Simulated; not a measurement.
# Al16AsN15 at 3 levels of theory: results, times and hardware

The system is a supercell of composition Al16AsN15 with a charge of +1 per cell. A run at the HSE06 level (32 atoms, 1×1×1 shifted k mesh) took 38 s, on one NVIDIA H100 GPU and 2 threads of an AMD EPYC 7R13 (Zen 3), building on an earlier run. Every run below took under a minute.

Cell: 32 atoms, edges of 6.260, 6.260 and 10.036 Å, angles of 90°, 90° and 120°, 10.65 Å³ per atom. Single points with forces, run with an electronic-structure code. Settings: a 1×1×1 shifted k mesh; spin-polarised; total moment held. Hardware for each run: one NVIDIA H100 GPU and 2 threads of an AMD EPYC 7R13 (Zen 3).

| Method | Basis | Gap (eV) | Largest force (eV/Å) | Net moment (μB) | Wall time | Notes |
| --- | --- | --- | --- | --- | --- | --- |
| PBE | PAW, 550 eV | 0.33 | 0.019 | 1.00 | 17 s |  |
| r²SCAN | PAW, 500 eV | 0.60 | 0.152 | 1.00 | 26 s |  |
| HSE06 | PAW, 420 eV | 1.27 | 0.141 | 1.00 | 38 s | started from an earlier run; also populations, field gradients and analysis of states |

No ratio to PBE is drawn for r²SCAN or HSE06, since the runs differ in settings. At one k point in this cell, the results of HSE06 may be off.

Each time is the wall time of a single run on a shared host, where other jobs can slow it. Other jobs may have used the GPU too. The times of the program are those of a development build of December 2026. With spin, its times can include a search for a lower state. Gaps lie between the cell's highest filled and lowest empty level on the k mesh. The 1×1×1 mesh is coarse, and a denser one would cost more. Results belong to these settings; their convergence is not shown here.
